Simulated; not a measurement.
# The cost of calculations on C2CuNOS

C2CuNOS has 6 atoms, and is taken here as neutral and with spin multiplicity 3, which need not be its ground state. A run at the PBE0-D4/def2-TZVP level (206 basis functions) finished in 1.8 min, on 4 threads of an Arm Neoverse V1. Every run below took under five minutes.

Neighbour distances include: Cu–N 1.79 Å, Cu–C 1.78 Å, C–S 1.60 Å, C–O 1.15 Å. Single points, run with an electronic-structure code. Settings: def2-TZVP (206 functions); unrestricted; no search from other starts. Each run used 4 threads of an Arm Neoverse V1.

| Method | Energy (hartree) | Wall time | Notes |
| --- | --- | --- | --- |
| PBE-D4 | −2244.31699 | 18 s | started from an earlier run |
| r²SCAN-D4 | −2244.80016 | 2.6 min | started from an earlier run |
| PBE0-D4 | −2244.30791 | 1.8 min |  |

No ratio to PBE-D4 is drawn for r²SCAN-D4 or PBE0-D4, because of different settings or a start from an earlier run.

The PBE0-D4 run was launched with `dft run in.yaml --threads 4 --pin off --events-out ev --progress --plain --max-ram 4787MiB`.

Each time is the wall time of a single run on a host shared with other jobs, which makes it rough. The program was a development build of December 2026, and later builds may differ in speed. Results belong to these settings; their convergence is not shown here.
